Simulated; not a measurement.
# The cost of calculations on LiMgNH2

LiMgNH2 (SMILES [Li][NH][MgH]) has 5 atoms, and is taken here as neutral and with spin multiplicity 1. A run at the CCSD(T)/def2-TZVPP level (110 basis functions) finished in 5.4 s, on 1 thread of an Intel Xeon 6975P-C (Granite Rapids). Every run below took under a minute.

Neighbour distances at the start: Mg–N 1.88 Å, Li–N 1.71 Å, Mg–H 1.66 Å, N–H 1.03 Å. Geometry optimisations, run with an electronic-structure code.
- PBE-D4 (6-31G*, 53 functions): 12 s on 1 thread of an Arm Neoverse V2; energy −263.30819 hartree, dipole 5.60 D
- PBE0-D4 (def2-TZVP, 89 functions): 13 s on 2 threads of an Arm Neoverse V1; energy −263.37584 hartree, dipole 5.69 D

No cost ratio is given, since the runs differ in hardware and settings.

Another geometry was used too. Neighbour distances: Mg–N 1.91 Å, Li–N 1.76 Å, Mg–H 1.72 Å, N–H 1.03 Å. Single point, run with an electronic-structure code. Settings: def2-TZVPP (110 functions). CCSD(T) (2 frozen orbitals) took 5.4 s on 1 thread of an Intel Xeon 6975P-C (Granite Rapids). Result: energy −263.18687 hartree, correlation energy −0.50902 hartree.

The CCSD(T)/def2-TZVPP run was launched with `dft run input.yaml --threads 1 --pin off --max-ram 2610MiB --events-out events.jsonl --progress --plain --runs-dir runs`.

Each time is the wall time of a single run on a host shared with other jobs, which makes it rough. The program was a development build of December 2026, and later builds may differ in speed. Unless noted, its times include a search for a lower state from other starts. Results belong to these settings; their convergence is not shown here.
